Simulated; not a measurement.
# C2H4Se: results and run times by method

C2H4Se has 7 atoms, and is taken here as neutral and with spin multiplicity 1. A run at the CCSD(T)/def2-TZVPP level (166 basis functions) took 51 s, on 2 threads of an Arm Neoverse V1. Every run below took under a minute.

Neighbour distances: C–Se 1.78 Å, C–C 1.47 Å, Se–H 1.51 Å, C–H 1.10 Å. Single points, computed with an electronic-structure code. Settings: def2-TZVPP (166 functions). Hardware for each run: 2 threads of an Arm Neoverse V1.

| Method | Energy (hartree) | Correlation energy (hartree) | HOMO–LUMO gap (eV) | Wall time | Notes |
| --- | --- | --- | --- | --- | --- |
| PBE-D4 | −2479.63169 | – | – | 1.9 s |  |
| r²SCAN-D4 | −2480.03412 | – | – | 3.9 s |  |
| B3LYP-D4 | −2480.14311 | – | – | 2.6 s |  |
| PBE0-D4 | −2479.71348 | – | 4.37 | 2.7 s |  |
| ωB97M-V | −2479.91329 | – | – | 9.0 s |  |
| CCSD(T) | −2478.48392 | −0.65372 | – | 51 s | 11 frozen orbitals |

At the same numerical settings on the same kind of machine, r²SCAN-D4 took about 2.1 times as long as PBE-D4, ωB97M-V about 4.7 times and CCSD(T) about 27 times.

The CCSD(T) run was launched with `dft run in.yaml --threads 2 --pin off --events-out ev --progress --plain --max-ram 4352MiB`.

Times are wall-clock times, each measured once on a host shared with other jobs, which makes it rough. The times of the program are those of a development build of December 2026. Unless noted, its times include a search for a lower state from other starts. The results hold for the settings shown, and need not be converged.
